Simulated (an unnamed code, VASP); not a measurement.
# What HSE06 cost for In6Ga4P10

The system is an interface cell of composition In6Ga4P10. A run at the HSE06 level (20 atoms, 4×4×1 k mesh) needed 60 s in the unnamed code, on one NVIDIA H100 GPU and 4 threads of an AMD EPYC 7R13 (Zen 3).

Cell: 20 atoms, edges of 4.156, 4.156 and 27.643 Å, angles of 90°. Single points with forces, populations and analysis of states, computed with the unnamed code. Settings: a 4×4×1 k mesh; no spin polarisation. Each run used one NVIDIA H100 GPU and 4 threads of an AMD EPYC 7R13 (Zen 3).

| Method | Basis | Gap (eV) | Largest force (eV/Å) | Wall time | Notes |
| --- | --- | --- | --- | --- | --- |
| r²SCAN | PAW, 500 eV | 0.92 | 0.039 | 18 s |  |
| HSE06 | PAW, 420 eV | 1.35 | 0.027 | 60 s | also fields on a grid |

No ratio is drawn from the two times, since the runs differ in settings.

The cell is the same as above. Single points with forces and stress, computed with VASP 6.6.1. Settings: no spin polarisation.

| Method | Basis | k mesh | Gap (eV) | Largest force (eV/Å) | Hardware | Notes |
| --- | --- | --- | --- | --- | --- | --- |
| PBEsol | PAW (Ga_d, In_d, P), 400 eV | 6×6×1 | 0.57 | 0.004 | 1 MPI rank, Intel Xeon |  |
| r²SCAN | PAW (Ga_d, In_d, P), 440 eV | 4×4×1 | 0.92 | 0.032 | 1 MPI rank, Intel Xeon Platinum 8259CL (Cascade Lake) | also fields on a grid |

The HSE06 run was launched with `dft run in.yaml --threads 4 --pin off --max-ram 61750MiB --runs-dir r --events-out ev --progress --plain --backend cuda --devices 0, --max-vram 37GiB`.

Each time is the wall time of a single run on a shared host, where other jobs can slow it. Other jobs may have used the GPU too. The times of the unnamed code are those of a development build of December 2026. Gaps lie between the cell's highest filled and lowest empty level on the k mesh. The results hold for the settings shown, and need not be converged.
